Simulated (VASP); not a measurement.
# How long does r²SCAN take for Cu7BN?

The system is a slab of composition Cu7BN. A run at the r²SCAN level (9 atoms, 24×24×1 k mesh) took 65 min in VASP, with 1 MPI rank on an AMD EPYC (Zen 5).

Cell: 9 atoms, edges of 2.556, 2.556 and 29.623 Å, angles of 90°, 90° and 120°. Single points with forces and stress, run with VASP 6.6.1. Settings: a 24×24×1 k mesh; no spin polarisation.
- LDA (plane waves to 520 eV with PAW (B, Cu, N)): 31 min with 1 MPI rank on an Intel Xeon; no gap, largest force 0.340 eV/Å
- PBE-D3(BJ) (plane waves to 520 eV with PAW (B, Cu, N); also fields on a grid): 28 min with 1 MPI rank on an AMD EPYC (Zen 5); no gap, largest force 0.025 eV/Å
- r²SCAN (plane waves to 580 eV with PAW (B, Cu, N)): 65 min with 1 MPI rank on an AMD EPYC (Zen 5); no gap, largest force 0.109 eV/Å

No ratio to PBE-D3(BJ) is drawn for r²SCAN, since the runs differ in settings. The time of r²SCAN includes a first step with PBE, which took 27 min.

Each step of the r²SCAN run was launched with `mpirun -np 1 vasp_std > vasp.out`.

Each time is the wall time of a single run on a host shared with other jobs, which makes it rough. The results hold for the settings shown, and need not be converged.
